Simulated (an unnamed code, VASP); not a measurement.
# Timings for YScI6: r²SCAN

The system is a crystal of composition YScI6. A relaxation of cell and atoms at the r²SCAN+rVV10 level (8 atoms, 4×4×4 k mesh) needed 6.4 min in the unnamed code, on 4 threads of an Intel Xeon at 2.5 GHz (Skylake/Cascade Lake).

Starting cell: 8 atoms, space group R-3, edges of 7.251, 7.251 and 7.824 Å, angles of 62.4°, 90° and 60°, 37.63 Å³ per atom. Relaxation of cell and atoms, computed with the unnamed code. Further output: fields on a grid. Settings: plane waves to 500 eV with PAW; a 4×4×4 k mesh; no spin polarisation. r²SCAN+rVV10 took 6.4 min on 4 threads of an Intel Xeon at 2.5 GHz (Skylake/Cascade Lake). Result: relaxed volume 38.43 Å³/atom, gap 2.11 eV.

The cell is the same as at the start above. Single point with forces, stress and fields on a grid, run with VASP 6.6.1. Settings: plane waves to 500 eV with PAW (I, Sc_sv, Y_sv); a 4×4×4 k mesh; no spin polarisation. PBEsol result: gap 1.75 eV, pressure 0.0 GPa, largest force 0.015 eV/Å.

The r²SCAN+rVV10 run was launched with `dft run input.yaml --threads 4 --pin off --max-ram 4608MiB --backend cpu --events-out ev --progress --plain --runs-dir out`.

Each time is the wall time of a single run on a host shared with other jobs, which makes it rough. The unnamed code was a development build of December 2026, and later builds may differ in speed. Gaps are read on the k mesh, which can miss the band edges. The results hold for the settings shown, and need not be converged.
